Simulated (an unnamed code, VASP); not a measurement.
# What PBE and HSE06 cost for TiN

The system is a crystal of composition TiN. A relaxation of cell and atoms at the HSE06 level (2 atoms, 8×8×8 k mesh) took 15 min in VASP, with 8 MPI ranks on an Intel Xeon 6975P-C (Granite Rapids).

Starting cell: 2 atoms, space group Fm-3m, edges of 2.998 Å, angles of 60°, 9.53 Å³ per atom. Relaxations of cell and atoms, computed with VASP 6.6.1. Settings: plane waves to 600 eV with PAW (N, Ti_sv); no spin polarisation.

| Method | k mesh | Relaxed volume (Å³/atom) | Gap (eV) | Wall time | Hardware | Notes |
| --- | --- | --- | --- | --- | --- | --- |
| PBE | 4×4×4 | 9.61 | none | 9.7 s | 1 MPI rank, Intel Xeon 6975P-C (Granite Rapids) |  |
| SCAN | 16×16×16 | 9.51 | none | 64 s | 4 MPI ranks, Intel Xeon 6975P-C (Granite Rapids) |  |
| HSE06 | 8×8×8 | 9.33 | none | 15 min | 8 MPI ranks, Intel Xeon 6975P-C (Granite Rapids) | PRECFOCK = Fast |

No ratio to PBE is drawn for SCAN or HSE06, since the runs differ in hardware and settings. The time of HSE06 includes a first step with PBE, which took 2.8 s. A busy host probably lengthened the run of SCAN.

Another cell: 2 atoms, space group Fm-3m, edges of 2.973 Å, angles of 60°, 9.29 Å³ per atom. Single points with forces and stress, run with the unnamed code. Settings: no spin polarisation.

| Method | Basis | k mesh | Gap (eV) | Pressure (GPa) | Hardware | Notes |
| --- | --- | --- | --- | --- | --- | --- |
| PBE | PAW, 420 eV | 18×18×18 | none | 9.0 | 1 thread, Arm Neoverse V1 |  |
| r²SCAN | PAW, 500 eV | 18×18×18 | none | 6.3 | 1 thread, Arm Neoverse V1 | also bands on a path |
| HF | PAW, 420 eV | 10×10×10 | none | 7.1 | 1 thread, AMD EPYC 7R43 (Zen 3) | also fields on a grid |
| HSE06 | PAW, 420 eV | 14×14×14 | none | 0.7 | 4 threads, Arm Neoverse V1 | also bands on a path and fields on a grid |

No ratio to PBE is drawn for r²SCAN or HSE06, since the runs differ in hardware or settings.

Each step of the HSE06 (VASP) run was launched with `mpirun -np 8 vasp_std > vasp.out`.

Each time is the wall time of a single run on a shared host, where other jobs can slow it. The unnamed code was a development build of December 2026. The 4×4×4 mesh is coarse, and a denser one would cost more. Results belong to these settings; their convergence is not shown here.
